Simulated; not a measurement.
# CH5FSi3: results and run times by method

CH5FSi3 (SMILES F[SiH]1[SiH]=C[SiH2]1) has 10 atoms, and is taken here as neutral and with spin multiplicity 1. A run at the CCSD(T)/def2-SVP level (107 basis functions) finished in 6.9 s, on 2 threads of an Arm Neoverse V1.

Neighbour distances include: Si–Si 2.32 to 2.36 Å, Si–F 1.64 Å, Si–C 1.74 to 1.87 Å, Si–H 1.49 to 1.50 Å. Single points, computed with an electronic-structure code. Each run used 2 threads of an Arm Neoverse V1.

| Method | Basis | Energy (hartree) | Correlation energy (hartree) | Wall time | Notes |
| --- | --- | --- | --- | --- | --- |
| MP2 | def2-TZVPP (258 functions) | −1007.87057 | −0.76459 | 7.8 s | 17 frozen orbitals |
| CCSD(T) | def2-SVP (107 functions) | −1007.29373 | −0.67497 | 6.9 s | 17 frozen orbitals |

No cost ratio is given, since the runs differ in settings.

Another geometry was used too. Neighbour distances include: Si–Si 2.32 to 2.36 Å, Si–F 1.64 Å, Si–C 1.79 to 1.87 Å, Si–H 1.47 to 1.48 Å. Single point, run with an electronic-structure code. Settings: def2-SVP (107 functions); no search from other starts. r²SCAN-D4 took 2.3 s on 2 threads of an Arm Neoverse V1. Result: energy −1008.90034 hartree.

The CCSD(T)/def2-SVP run was launched with `dft run input.yaml --threads 2 --pin off --max-ram 4350MiB --events-out events.jsonl --progress --plain --runs-dir runs`.

Times are wall-clock times, each measured once on a shared host, where other jobs can slow it. The program was a development build of December 2026, and later builds may differ in speed. Unless noted, its times include a search for a lower state from other starts. The results hold for the settings shown, and need not be converged.
